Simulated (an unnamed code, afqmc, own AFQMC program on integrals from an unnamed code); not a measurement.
# Timings for GeNH2: PBE, CCSD(T) and more

GeNH2 has 4 atoms, and is taken here as neutral and with spin multiplicity 6, which need not be its ground state. A run at the CCSD(T)/def2-QZVPP level (206 basis functions) took 6.5 s in the unnamed code, on one NVIDIA H100 GPU and 1 thread of an AMD EPYC 7R13 (Zen 3).

Neighbour distances: Ge–N 2.32 Å, N–H 1.02 Å. Single points, run with the unnamed code. Settings: unrestricted.

| Method | Basis | Energy (hartree) | Correlation energy (hartree) | Wall time | Hardware | Notes |
| --- | --- | --- | --- | --- | --- | --- |
| PBE | cc-pVDZ (51 functions) | −2132.20927 | – | 1.4 s | 1 thread, Intel Xeon Platinum 8259CL (Cascade Lake) |  |
| revPBE | cc-pVDZ (51 functions) | −2132.42497 | – | 1.5 s | 1 thread, Intel Xeon Platinum 8259CL (Cascade Lake) |  |
| r²SCAN | cc-pVDZ (51 functions) | −2132.56621 | – | 2.8 s | 1 thread, Intel Xeon Platinum 8259CL (Cascade Lake) |  |
| HF | cc-pVDZ (51 functions) | −2130.72328 | – | 1.2 s | 1 thread, Intel Xeon Platinum 8259CL (Cascade Lake) |  |
| B3LYP | cc-pVDZ (51 functions) | −2132.63244 | – | 1.9 s | 1 thread, Intel Xeon Platinum 8259CL (Cascade Lake) |  |
| PBE0 | cc-pVDZ (51 functions) | −2132.27418 | – | 1.9 s | 1 thread, Intel Xeon Platinum 8259CL (Cascade Lake) |  |
| ωB97M-V | cc-pVDZ (51 functions) | −2132.44797 | – | 6.5 s | 1 thread, Intel Xeon Platinum 8259CL (Cascade Lake) |  |
| B2PLYP | cc-pVDZ (51 functions) | −2132.12084 | – | 2.0 s | 1 thread, Intel Xeon Platinum 8259CL (Cascade Lake) | 15 frozen orbitals |
| RPA@PBE | cc-pVDZ (51 functions) | −2131.01826 | −0.33245 | 1.9 s | 1 thread, Intel Xeon Platinum 8259CL (Cascade Lake) | 15 frozen orbitals |
| CCSD(T) | cc-pVDZ (51 functions) | −2130.92155 | −0.19827 | 2.4 s | 1 thread, Intel Xeon Platinum 8259CL (Cascade Lake) | 15 frozen orbitals |
| CCSD(T) | def2-QZVPP (206 functions) | −2131.08165 | −0.26272 | 6.5 s | 1 × NVIDIA H100 + 1 thread, AMD EPYC 7R13 (Zen 3) | 15 frozen orbitals |
| CCSDT(Q) | cc-pVDZ (51 functions) | −2130.92254 | −0.19925 | 17 s | 1 thread, Intel Xeon Platinum 8259CL (Cascade Lake) | 15 frozen orbitals |

No ratio to PBE/cc-pVDZ is drawn for the higher levels, because of different hardware or settings or searches for a lower state. CCSDT(Q)/cc-pVDZ lies 0.99 millihartree below CCSD(T)/cc-pVDZ.

The geometry is the same as above. Single point, computed with afqmc (an in-house AFQMC program). Settings: cc-pVDZ (51 functions); unrestricted; 11 correlated electrons; integrals made beforehand. AFQMC/HF (phaseless, with the HF trial state; statistical error 0.62 millihartree) result: energy −2130.92042 hartree.

The CCSD(T)/def2-QZVPP run was launched with `dft run in.yaml --threads 1 --pin off --events-out ev --progress --plain --max-ram 23808MiB --backend cuda --devices 0, --max-vram 18GiB`.

Times are wall-clock times, each measured once on a shared host, where other jobs can slow it. Other jobs may have used the GPU too. The unnamed code was a development build of December 2026, and later builds may differ in speed. Unless noted, its times include a search for a lower state from other starts. Results belong to these settings; their convergence is not shown here.
